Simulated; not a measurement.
# How long does CCSD(T) take for C4HClF3NS?

C4HClF3NS (SMILES FC(F)(F)c1nc(Cl)cs1) has 11 atoms, and is taken here as neutral and with spin multiplicity 1. A run at the CCSD(T)/def2-SVP level (153 basis functions) finished in 2.9 min, on 2 threads of an Intel Xeon at 2.5 GHz (Skylake/Cascade Lake). Every run below took under five minutes.

Neighbour distances include: C–Cl 1.73 Å, C–S 1.73 to 1.75 Å, C–F 1.35 to 1.36 Å, C–N 1.31 to 1.36 Å. Single points, run with an electronic-structure code. Hardware for each run: 2 threads of an Intel Xeon at 2.5 GHz (Skylake/Cascade Lake).
- MP2 (def2-TZVPP, 346 functions; 18 frozen orbitals): 60 s; energy −1363.98499 hartree, correlation energy −1.92519 hartree
- CCSD(T) (def2-SVP, 153 functions; 18 frozen orbitals): 2.9 min; energy −1362.72815 hartree, correlation energy −1.57872 hartree

No ratio is drawn from the two times, since the runs differ in settings.

Another geometry was used too. Neighbour distances include: C–Cl 1.70 Å, C–S 1.71 to 1.74 Å, C–F 1.33 to 1.34 Å, C–N 1.29 to 1.35 Å. Single point, computed with an electronic-structure code. Settings: def2-SVP (153 functions); no search from other starts. r²SCAN-D4 took 7.8 s on 2 threads of an Intel Xeon at 2.5 GHz (Skylake/Cascade Lake). Result: energy −1364.75480 hartree, HOMO–LUMO gap 4.12 eV.

The CCSD(T)/def2-SVP run was launched with `dft run input.yaml --threads 2 --pin off --max-ram 5220MiB --events-out events.jsonl --progress --plain --runs-dir runs`.

Times are wall-clock times, each measured once on a shared host, where other jobs can slow it. The times of the program are those of a development build of December 2026. Unless noted, its times include a search for a lower state from other starts. The results hold for the settings shown, and need not be converged.
